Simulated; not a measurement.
# How long does r²SCAN take for AlSiNH4F2?

AlSiNH4F2 has 9 atoms, and is taken here as neutral and with spin multiplicity 1. A run at the r²SCAN-D4/def2-SVP level (98 basis functions) finished in 1.2 s, on 2 threads of an Intel Xeon 6975P-C (Granite Rapids). Every run below took under ten seconds.

Neighbour distances include: Al–Si 2.66 Å, Si–F 1.59 to 1.69 Å, Al–F 1.97 Å, Si–N 1.69 Å. Single points, run with an electronic-structure code. Hardware for each run: 2 threads of an Intel Xeon 6975P-C (Granite Rapids).
- r²SCAN-D4 (def2-SVP, 98 functions; no search from other starts): 1.2 s; energy −788.40202 hartree, HOMO–LUMO gap 5.62 eV
- HF (STO-3G, 37 functions): 0.12 s; energy −776.87575 hartree

No ratio is drawn from the two times, since the runs differ in settings.

The r²SCAN-D4/def2-SVP run was launched with `dft run input.yaml --threads 2 --pin off --max-ram 4350MiB --events-out events.jsonl --progress --plain --runs-dir runs`.

Each time is the wall time of a single run on a shared host, where other jobs can slow it. The times of the program are those of a development build of December 2026. Unless noted, its times include a search for a lower state from other starts. Results belong to these settings; their convergence is not shown here.
